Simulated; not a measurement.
# How long does r²SCAN take for Cd2SO?

The system is a crystal of composition Cd2SO. A run at the r²SCAN level (8 atoms, 10×10×10 k mesh) finished in 66 s, on 1 thread of an AMD EPYC 9R45 (Zen 5). Every run below took under five minutes.

Cell: 8 atoms, space group I-42d, edges of 6.723 Å, angles of 131.4°, 131.4° and 71.2°, 20.92 Å³ per atom. Single points with forces and stress, computed with an electronic-structure code. Settings: a 10×10×10 k mesh; no spin polarisation. Each one ran with 1 thread of an AMD EPYC 9R45 (Zen 5).

| Method | Basis | Gap (eV) | Pressure (GPa) | Largest force (eV/Å) | Wall time | Notes |
| --- | --- | --- | --- | --- | --- | --- |
| PBE | PAW, 420 eV | 0.25 | 0.0 | 0.002 | 3.2 min | also bands on a path, DOS, Bader charges, populations and fields on a grid |
| r²SCAN | PAW, 500 eV | 0.63 | −2.4 | 0.128 | 66 s |  |

No ratio is drawn from the two times, since the runs differ in settings.

The r²SCAN run was launched with `dft run input.yaml --threads 1 --pin off --max-ram 2560MiB --backend cpu --events-out ev --progress --plain --runs-dir out`.

Times are wall-clock times, each measured once on a host shared with other jobs, which makes it rough. The times of the program are those of a development build of December 2026. Gaps are read on the k mesh, which can miss the band edges. Results belong to these settings; their convergence is not shown here.
